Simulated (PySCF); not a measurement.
What BP86 and PBE0 cost for C6H8O2

C6H8O2 (SMILES CC(=O)C1CCC1=O) has 16 atoms, and is taken here as neutral and with spin multiplicity 1. A TDDFT calculation at the PBE0/def2-SVPD level (230 basis functions) needed 47 s in PySCF, on 1 thread of an Arm Neoverse V2. Every run below took under a minute.

Neighbour distances: C–O 1.19 to 1.20 Å, C–C 1.50 to 1.54 Å, C–H 1.09 Å. TDDFT calculations with polarisability, computed with PySCF 2.14.0 (with in-house routines). Settings: density fitting.

Method  Basis                      Lowest singlet excitation (eV)  HOMO–LUMO gap (eV)  Wall time  Hardware                         Notes
BP86    def2-SVP (152 functions)   3.92                            3.51                24 s       1 thread, Intel Xeon at 2.6 GHz  1 singlet and 5 triplets; Tamm–Dancoff
PBE0    def2-SVPD (230 functions)  4.20                            6.04                47 s       1 thread, Arm Neoverse V2        6 singlets and 2 triplets

No ratio is drawn from the two times, since the runs differ in hardware and settings.

Each time is the wall time of a single run on a shared host, where other jobs can slow it. Results belong to these settings; their convergence is not shown here.
